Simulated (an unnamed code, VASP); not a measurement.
SrBrCl at 2 levels of theory: results, times and hardware

The system is a crystal of composition SrBrCl. A relaxation of cell and atoms at the r²SCAN+rVV10 level (6 atoms, 6×6×6 k mesh) took 73 s in the unnamed code, on 2 threads of an Arm Neoverse V1.

Starting cell: 6 atoms, space group R-3m, edges of 8.788 Å, angles of 33.1°, 30.02 Å³ per atom. Relaxation of cell and atoms, run with the unnamed code. Settings: plane waves to 500 eV with PAW; a 6×6×6 k mesh; no spin polarisation. r²SCAN+rVV10 took 73 s on 2 threads of an Arm Neoverse V1. Result: relaxed volume 30.61 Å³/atom, gap 5.25 eV.

The cell is the same as at the start above. Single point with forces, stress and fields on a grid, run with VASP 6.6.1. Settings: plane waves to 500 eV with PAW (Br, Cl, Sr_sv); a 6×6×6 k mesh; no spin polarisation; PBEsol with 1 MPI rank on an AMD EPYC (Zen 5). Result: gap 4.61 eV, pressure 0.1 GPa, largest force 0.007 eV/Å.

The r²SCAN+rVV10 run was launched with:
    dft run input.yaml --threads 2 --pin off --max-ram 2211MiB --backend cpu --events-out ev --progress --plain --runs-dir out

Each time is the wall time of a single run on a host shared with other jobs, which makes it rough. The unnamed code was a development build of December 2026, and later builds may differ in speed. Gaps are read on the k mesh, which can miss the band edges. The results hold for the settings shown, and need not be converged.
